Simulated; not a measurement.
How long does RPA@PBE take for Au5H9?

Au5H9 has 14 atoms, and is taken here with a charge of +1 and with spin multiplicity 2. A run at the RPA@PBE/def2-TZVP level (254 basis functions) finished in 33 s, on 4 threads of an Arm Neoverse V2, building on an earlier run.

Neighbour distances: Au–Au 2.73 to 2.77 Å, Au–H 1.60 to 1.94 Å. Single points, computed with an electronic-structure code. Settings: def2-TZVP (254 functions); unrestricted; no search from other starts; core potential; started from an earlier run. Each one ran with 4 threads of an Arm Neoverse V2.

Method     Energy (hartree)  Correlation energy (hartree)  Wall time  Notes
PBE-D4     −684.07120        –                             10 s       also forces
B97M-V     −683.78041        –                             44 s
r²SCAN-D4  −684.16893        –                             21 s
BHLYP-D4   −683.13094        –                             19 s
PBE0-D4    −683.82855        –                             17 s
PBE-QIDH   −682.86638        –                             31 s       no frozen orbitals
MP2        −681.22028        −2.35309                      22 s       no frozen orbitals
RPA@PBE    −681.80043        −3.06592                      33 s       no frozen orbitals

No ratio to PBE-D4 is drawn for the higher levels, since the runs differ in settings.

The RPA@PBE run was launched with:
    dft run in.yaml --threads 4 --pin off --events-out ev --progress --plain --max-ram 4787MiB

Times are wall-clock times, each measured once on a host shared with other jobs, which makes it rough. The program was a development build of December 2026, and later builds may differ in speed. Results belong to these settings; their convergence is not shown here.
